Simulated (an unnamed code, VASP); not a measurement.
# G₀W₀@PBE for MoS2

The system is a sheet of composition MoS2. A run at the G₀W₀@PBE level (3 atoms, 6×6×1 k mesh) finished in VASP, with 4 MPI ranks on an Intel Xeon Platinum 8259CL (Cascade Lake).

Cell: 3 atoms, edges of 3.160, 3.160 and 19.130 Å, angles of 90°, 90° and 120°. Single points, computed with the unnamed code. Settings: no spin polarisation. Each run used 4 threads of an Arm Neoverse V1.

| Method | Basis | k mesh | Gap (eV) | Wall time | Notes |
| --- | --- | --- | --- | --- | --- |
| PBE | PAW, 420 eV | 12×12×1 | 1.76 | 1.6 s |  |
| r²SCAN | PAW, 500 eV | 12×12×1 | 1.87 | 4.7 s | also fields on a grid |
| HSE06 | PAW, 420 eV | 6×6×1 | 2.24 | 13 s |  |
| PBE0 | PAW, 420 eV | 6×6×1 | 2.91 | 13 s |  |

No ratio to PBE is drawn for r²SCAN, HSE06 or PBE0, since the runs differ in settings.

Another structure of this composition: 3 atoms, edges of 3.169, 3.169 and 9.130 Å, angles of 90°, 90° and 120°. Single point, run with VASP 6.6.1. Settings: plane waves to 400 eV with PAW (Mo_sv_GW, S_GW); a 6×6×1 k mesh; no spin polarisation; G₀W₀@PBE (88 bands; screening to 80 eV; PRECFOCK = Fast) with 4 MPI ranks on an Intel Xeon Platinum 8259CL (Cascade Lake). Result: gap 2.36 eV.

The 2.36 eV of G₀W₀@PBE is a quasiparticle gap; its starting point has 1.73 eV.

Another structure of this composition, at the start: 3 atoms, edges of 3.170, 3.170 and 17.120 Å, angles of 90°, 90° and 120°. Relaxations of the atoms and part of the cell, computed with the unnamed code. Further output: fields on a grid. Settings: a 12×12×1 k mesh; no spin polarisation. Hardware for each run: 4 threads of an AMD EPYC 9R14 (Zen 4).

| Method | Basis | Gap (eV) | Wall time |
| --- | --- | --- | --- |
| PBEsol | PAW (an earlier set), 420 eV | 1.81 | 11 s |
| r²SCAN | PAW (an earlier set), 500 eV | 1.68 | 20 s |

No cost ratio is given, since the runs differ in settings.

Each step of the G₀W₀@PBE run was launched with `mpirun -np 4 vasp_std > vasp.out`.

Each time is the wall time of a single run on a host shared with other jobs, which makes it rough. The times of the unnamed code are those of a development build of December 2026. Gaps are read on the k mesh, which can miss the band edges. Results belong to these settings; their convergence is not shown here.
